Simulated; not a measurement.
# C2H3OS: results and run times by method

C2H3OS (SMILES OC=C[S-]) has 7 atoms, and is taken here with a charge of −1 and with spin multiplicity 1. A run at the CCSD(T)/def2-TZVPPD level (216 basis functions) took 90 s, on 2 threads of an Arm Neoverse V2.

Neighbour distances include: C–S 1.74 Å, C–O 1.37 Å, C–C 1.34 Å, O–H 0.99 Å. Single points, run with an electronic-structure code. Settings: def2-TZVPPD (216 functions). Each one ran with 2 threads of an Arm Neoverse V2.
- PBE-D4: 2.5 s; energy −551.19887 hartree
- r²SCAN-D4: 5.5 s; energy −551.42986 hartree
- B3LYP-D4: 3.8 s; energy −551.57020 hartree
- PBE0-D4: 3.4 s; energy −551.23002 hartree, HOMO–LUMO gap 4.06 eV
- ωB97M-V: 11 s; energy −551.46119 hartree
- CCSD(T) (8 frozen orbitals): 90 s; energy −550.76764 hartree, correlation energy −0.81966 hartree

At the same numerical settings on the same kind of machine, r²SCAN-D4 took about 2.2 times as long as PBE-D4, ωB97M-V about 4.4 times and CCSD(T) about 36 times.

The CCSD(T) run was launched with `dft run in.yaml --threads 2 --pin off --events-out ev --progress --plain --max-ram 4352MiB`.

Times are wall-clock times, each measured once on a shared host, where other jobs can slow it. The program was a development build of December 2026, and later builds may differ in speed. Unless noted, its times include a search for a lower state from other starts. Results belong to these settings; their convergence is not shown here.
